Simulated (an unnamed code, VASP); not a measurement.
# TeF6: results and run times by method

The system is a periodic cell of composition TeF6. A run at the r²SCAN level (28 atoms, 3×3×4 k mesh) took 2.5 min in the unnamed code, on 1 thread of an AMD EPYC 7R43 (Zen 3).

Cell: 28 atoms, space group Pnma, edges of 9.467, 8.576 and 4.978 Å, angles of 90°, 14.43 Å³ per atom. Single points with forces and stress, run with the unnamed code. Settings: no spin polarisation.

| Method | Basis | k mesh | Gap (eV) | Pressure (GPa) | Largest force (eV/Å) | Wall time | Hardware | Notes |
| --- | --- | --- | --- | --- | --- | --- | --- | --- |
| PBE | PAW, 420 eV | 2×2×4 | 4.84 | 6.2 | 0.714 | 14 s | 4 threads, Arm Neoverse V2 |  |
| r²SCAN | PAW, 500 eV | 3×3×4 | 5.67 | 0.3 | 0.021 | 2.5 min | 1 thread, AMD EPYC 7R43 (Zen 3) | also populations and field gradients |

No cost ratio is given, since the runs differ in hardware and settings.

The cell is the same as above. Single point with forces, stress and field gradients, computed with VASP 6.6.1. Settings: plane waves to 580 eV with PAW (F, Te); a 3×3×4 k mesh; no spin polarisation. r²SCAN result: gap 5.55 eV, pressure 0.0 GPa, largest force 0.025 eV/Å.

The r²SCAN (unnamed code) run was launched with `dft run input.yaml --threads 1 --pin off --max-ram 3072MiB --backend cpu --events-out ev --progress --plain --runs-dir out`.

Times are wall-clock times, each measured once on a host shared with other jobs, which makes it rough. The times of the unnamed code are those of a development build of December 2026. Gaps are read on the k mesh, which can miss the band edges. The results hold for the settings shown, and need not be converged.
